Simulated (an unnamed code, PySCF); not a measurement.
# The cost of calculations on ZrSiNH4Cl3

ZrSiNH4Cl3 has 10 atoms, and is taken here as neutral and with spin multiplicity 1. A run at the CCSD(T)/def2-QZVPP level (517 basis functions) finished in 3.3 min in the unnamed code, on one NVIDIA H100 GPU and 2 threads of an AMD EPYC 7R13 (Zen 3).

Neighbour distances include: Zr–Cl 2.34 to 2.35 Å, Zr–Si 3.33 Å, Zr–N 1.99 Å, Si–N 1.76 Å. Single points, computed with the unnamed code. Settings: no search from other starts; core potential; started from an earlier run. Each run used 4 threads of an Arm Neoverse V1.

| Method | Basis | Energy (hartree) | Correlation energy (hartree) | HOMO–LUMO gap (eV) | Dipole (D) | Wall time | Notes |
| --- | --- | --- | --- | --- | --- | --- | --- |
| PBE-D4 | def2-TZVP (243 functions) | −1773.93165 | – | 4.06 | – | 4.2 s |  |
| r²SCAN-D4 | def2-TZVP (243 functions) | −1774.57757 | – | 4.52 | – | 9.5 s |  |
| BHLYP-D4 | def2-TZVP (243 functions) | −1774.58770 | – | 8.43 | – | 7.5 s |  |
| PBE0-D4 | def2-TZVP (243 functions) | −1774.04690 | – | 6.20 | 2.64 | 10 s | also forces |
| r²SCAN0-D4 | def2-TZVP (243 functions) | −1774.51492 | – | 6.52 | – | 13 s |  |
| MP2 | def2-TZVP (243 functions) | −1772.32949 | −1.19102 | – | – | 5.5 s | 21 frozen orbitals |
| RPA@PBE | def2-TZVP (243 functions) | −1772.96384 | −1.92159 | – | – | 10 s | 21 frozen orbitals |
| CCSD(T) | def2-SVP (137 functions) | −1771.48879 | −0.99613 | – | – | 29 s | 21 frozen orbitals |

No ratio to PBE-D4/def2-TZVP is drawn for the higher levels, because of different settings or a start from an earlier run.

Another geometry was used too. Neighbour distances include: Zr–Cl 2.33 to 2.34 Å, Zr–Si 3.24 Å, Zr–N 2.00 Å, Si–N 1.74 Å. Single points, computed with PySCF 2.14.0. Settings: density fitting; core potential. Each run used 2 threads of an Intel Xeon Platinum 8259CL (Cascade Lake).

| Method | Basis | Energy (hartree) | Correlation energy (hartree) | HOMO–LUMO gap (eV) | Dipole (D) | Notes |
| --- | --- | --- | --- | --- | --- | --- |
| PBE-D4 | def2-TZVPP (311 functions) | −1773.93611 | – | 4.10 | 2.58 |  |
| r²SCAN-D4 | def2-TZVPP (311 functions) | −1774.58359 | – | 4.57 | 2.65 |  |
| ωB97M-V | def2-TZVPP (311 functions) | −1774.49999 | – | 10.60 | 2.61 |  |
| B2PLYP | def2-TZVPP (311 functions) | −1774.06244 | – | – | – | 21 frozen orbitals |
| MP2 | def2-TZVPP (311 functions) | −1772.39658 | −1.25153 | – | – | 21 frozen orbitals |
| CCSD(T) | def2-SVP (137 functions) | −1771.48909 | −0.99786 | – | – | 21 frozen orbitals |

Neighbour distances include: Zr–Cl 2.34 to 2.35 Å, Zr–Si 3.33 Å, Zr–N 1.99 Å, Si–N 1.76 Å. Single points, run with the unnamed code. Settings: core potential.

| Method | Basis | Energy (hartree) | Dipole (D) | Wall time | Hardware | Notes |
| --- | --- | --- | --- | --- | --- | --- |
| PBE-D4 | def2-TZVPP (311 functions) | −1773.93618 | 2.53 | 1.6 s | 8 threads, Intel Xeon 6975P-C (Granite Rapids) | also forces |
| CCSD(T) | def2-QZVPP (517 functions) | −1772.70891 | – | 3.3 min | 1 × NVIDIA H100 + 2 threads, AMD EPYC 7R13 (Zen 3) |  |

No ratio is drawn from the two times, since the runs differ in hardware and settings.

The CCSD(T)/def2-SVP (PySCF) run was launched with `python input.py`.

Times are wall-clock times, each measured once on a host shared with other jobs, which makes it rough. Other jobs may have used the GPU too. The times of the unnamed code are those of a development build of December 2026. Unless noted, its times include a search for a lower state from other starts. Results belong to these settings; their convergence is not shown here.
